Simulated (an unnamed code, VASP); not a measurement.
# How long does r²SCAN take for MgTiF6?

The system is a crystal of composition MgTiF6. A relaxation of cell and atoms at the r²SCAN+rVV10 level (8 atoms, 8×8×4 k mesh) finished in 46 min in VASP, with 1 MPI rank on an Intel Xeon.

Starting cell: 8 atoms, space group P4/mmm, edges of 3.255, 3.255 and 6.870 Å, angles of 90°, 9.10 Å³ per atom. Relaxation of cell and atoms, run with VASP 6.6.1. Settings: plane waves to 660 eV with PAW (F, Mg, Ti_sv); an 8×8×4 k mesh; no spin polarisation. r²SCAN+rVV10 took 46 min with 1 MPI rank on an Intel Xeon. Result: relaxed volume 8.95 Å³/atom, gap 0.97 eV.

The time of r²SCAN+rVV10 includes a first relaxation with PBE, which took 7.4 min.

Starting cell: 8 atoms, space group P1, edges of 3.320, 3.304 and 6.388 Å, angles of 89.6°, 90.4° and 89.5°, 8.76 Å³ per atom. Relaxation of cell and atoms, run with the unnamed code. Settings: plane waves to 420 eV with PAW; a 6×6×4 k mesh; no spin polarisation; PBEsol. Result: relaxed volume 14.49 Å³/atom, gap 3.15 eV.

Each step of the r²SCAN+rVV10 run was launched with `mpirun -np 1 vasp_std > vasp.out`.

Each time is the wall time of a single run on a host shared with other jobs, which makes it rough. The unnamed code was a development build of December 2026. Gaps are read on the k mesh, which can miss the band edges. The results hold for the settings shown, and need not be converged.
